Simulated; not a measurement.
# The cost of calculations on C5H5BN2

C5H5BN2 (SMILES N#CC1=C(N)BC=C1) has 13 atoms, and is taken here as neutral and with spin multiplicity 1. A run at the r²SCAN-D4/def2-SVP level (137 basis functions) finished in 2.5 s, on 2 threads of an Arm Neoverse V2. Every run below took under ten seconds.

Neighbour distances include: C–N 1.15 to 1.34 Å, C–C 1.35 to 1.47 Å, B–C 1.53 to 1.62 Å, N–H 1.00 to 1.01 Å. Single points, run with an electronic-structure code. Hardware for each run: 2 threads of an Arm Neoverse V2.

| Method | Basis | Energy (hartree) | HOMO–LUMO gap (eV) | Wall time | Notes |
| --- | --- | --- | --- | --- | --- |
| r²SCAN-D4 | def2-SVP (137 functions) | −327.40030 | 1.21 | 2.5 s | no search from other starts |
| HF | STO-3G (45 functions) | −321.69489 | – | 0.24 s |  |

No cost ratio is given, since the runs differ in settings.

The r²SCAN-D4/def2-SVP run was launched with `dft run input.yaml --threads 2 --pin off --max-ram 5220MiB --events-out events.jsonl --progress --plain --runs-dir runs`.

Times are wall-clock times, each measured once on a host shared with other jobs, which makes it rough. The program was a development build of December 2026, and later builds may differ in speed. Unless noted, its times include a search for a lower state from other starts. The results hold for the settings shown, and need not be converged.
